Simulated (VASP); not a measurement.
# The cost of calculations on Zr3Si4C4S6

The system is an interface cell of composition Zr3Si4C4S6. A run at the r²SCAN+rVV10 level (17 atoms, 6×6×1 k mesh) took 2.3 h in VASP, with 1 MPI rank on an AMD EPYC (Zen 5).

Cell: 17 atoms, edges of 6.288, 6.288 and 21.500 Å, angles of 90°, 90° and 120°. Single point with forces, stress and fields on a grid, computed with VASP 6.6.1. Settings: plane waves to 520 eV with PAW (C, S, Si, Zr_sv); a 6×6×1 k mesh; no spin polarisation. PBE took 33 min with 1 MPI rank on an AMD EPYC (Zen 5). Result: gap 0.06 eV.

Another structure of this composition: 17 atoms, edges of 6.263, 6.263 and 21.100 Å, angles of 90°, 90° and 120°. Single point with forces and stress, computed with VASP 6.6.1. Settings: plane waves to 580 eV with PAW (C, S, Si, Zr_sv); a 6×6×1 k mesh; no spin polarisation. r²SCAN+rVV10 took 2.3 h with 1 MPI rank on an AMD EPYC (Zen 5). Result: gap 0.22 eV, largest force 0.009 eV/Å.

The time of r²SCAN+rVV10 includes a first step with PBE, which took 51 min.

Each step of the r²SCAN+rVV10 run was launched with `mpirun -np 1 vasp_std > vasp.out`.

Times are wall-clock times, each measured once on a host shared with other jobs, which makes it rough. Gaps lie between the cell's highest filled and lowest empty level on the k mesh. The results hold for the settings shown, and need not be converged.
